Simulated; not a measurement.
# Timings for C3H5: PBE, CCSD(T) and more

C3H5 has 8 atoms, and is taken here with a charge of −1 and with spin multiplicity 1. A run at the CCSD(T)/def2-TZVPPD level (196 basis functions) finished in 16 s, on 2 threads of an Intel Xeon 6975P-C (Granite Rapids). Every run below took under a minute.

Neighbour distances: C–C 1.24 to 1.46 Å, C–H 1.10 Å, H–H 0.76 Å. No bond of normal length joins C3H3 and H2, which come within 2.44 Å. Single points, computed with an electronic-structure code. Settings: def2-TZVPPD (196 functions). Each one ran with 2 threads of an Intel Xeon 6975P-C (Granite Rapids).
- PBE-D4: 0.90 s; energy −117.09266 hartree
- r²SCAN-D4: 1.7 s; energy −117.17644 hartree
- B3LYP-D4: 1.2 s; energy −117.27518 hartree
- PBE0-D4: 1.1 s; energy −117.10188 hartree, HOMO–LUMO gap 4.80 eV
- ωB97M-V: 3.3 s; energy −117.18995 hartree
- CCSD(T) (3 frozen orbitals): 16 s; energy −116.99388 hartree, correlation energy −0.57629 hartree

At the same numerical settings on the same kind of machine, ωB97M-V took about 1.9 times as long as r²SCAN-D4, and CCSD(T) about 9.1 times.

The CCSD(T) run was launched with `dft run in.yaml --threads 2 --pin off --events-out ev --progress --plain --max-ram 4352MiB`.

Times are wall-clock times, each measured once on a shared host, where other jobs can slow it. The times of the program are those of a development build of December 2026. Unless noted, its times include a search for a lower state from other starts. Results belong to these settings; their convergence is not shown here.
